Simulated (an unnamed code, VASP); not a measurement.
# The cost of calculations on Na2CrF4

The system is a crystal of composition Na2CrF4. A run at the r²SCAN level (14 atoms, 6×3×4 k mesh) needed 11 s in the unnamed code, on 4 threads of an AMD EPYC 9R45 (Zen 5).

Cell: 14 atoms, space group P2_1/c, edges of 3.348, 9.549 and 5.665 Å, angles of 90°, 92.9° and 90°, 12.92 Å³ per atom. Single point with forces, stress, populations and field gradients, run with VASP 6.6.1. Settings: plane waves to 520 eV with PAW (Cr_pv, F, Na_pv); a 6×2×4 k mesh; spin-polarised; PBEsol+U (U = 3.7 eV on Cr). Result: gap 2.45 eV, pressure 0.2 GPa, largest force 0.143 eV/Å, net moment 8.00 μB.

Cell: 14 atoms, space group P2_1/c, edges of 3.348, 9.549 and 5.665 Å, angles of 90°, 92.9° and 90°, 12.92 Å³ per atom. Single point with forces and stress, run with the unnamed code. Settings: plane waves to 500 eV with PAW (an earlier set); a 6×3×4 k mesh; no spin polarisation. r²SCAN took 11 s on 4 threads of an AMD EPYC 9R45 (Zen 5). Result: gap 0.30 eV, pressure −3.9 GPa, largest force 0.768 eV/Å.

The forces show that the atoms are well away from equilibrium.

The r²SCAN run was launched with `dft run input.yaml --threads 4 --pin off --max-ram 10240MiB --backend cpu --events-out ev --progress --plain --runs-dir out`.

Each time is the wall time of a single run on a host shared with other jobs, which makes it rough. The times of the unnamed code are those of a development build of December 2026. Gaps are read on the k mesh, which can miss the band edges. The results hold for the settings shown, and need not be converged.
